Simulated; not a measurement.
# How long does CCSD(T) take for InSiH2S?

InSiH2S has 5 atoms, and is taken here with a charge of +1 and with spin multiplicity 1. A run at the CCSD(T)/def2-TZVPP level (162 basis functions) took 46 s, on 1 thread of an Intel Xeon Platinum 8259CL (Cascade Lake). Every run below took under a minute.

Neighbour distances: Si–S 2.10 Å, S–H 1.36 Å, Si–H 1.50 Å. No bond of normal length joins In and SiH2S, which come within 3.19 Å. Single points, computed with an electronic-structure code. Settings: core potential. Each run used 1 thread of an Intel Xeon Platinum 8259CL (Cascade Lake).
- PBE0 (def2-TZVPD, 163 functions; also forces): 9.6 s; energy −878.56215 hartree, HOMO–LUMO gap 4.03 eV
- CCSD(T) (def2-TZVPP, 162 functions; 14 frozen orbitals): 46 s; energy −877.25130 hartree, correlation energy −0.58200 hartree

No cost ratio is given, since the runs differ in settings.

The CCSD(T)/def2-TZVPP run was launched with `dft run input.yaml --threads 1 --pin off --max-ram 2610MiB --events-out events.jsonl --progress --plain --runs-dir runs`.

Times are wall-clock times, each measured once on a shared host, where other jobs can slow it. The times of the program are those of a development build of December 2026. Unless noted, its times include a search for a lower state from other starts. The results hold for the settings shown, and need not be converged.
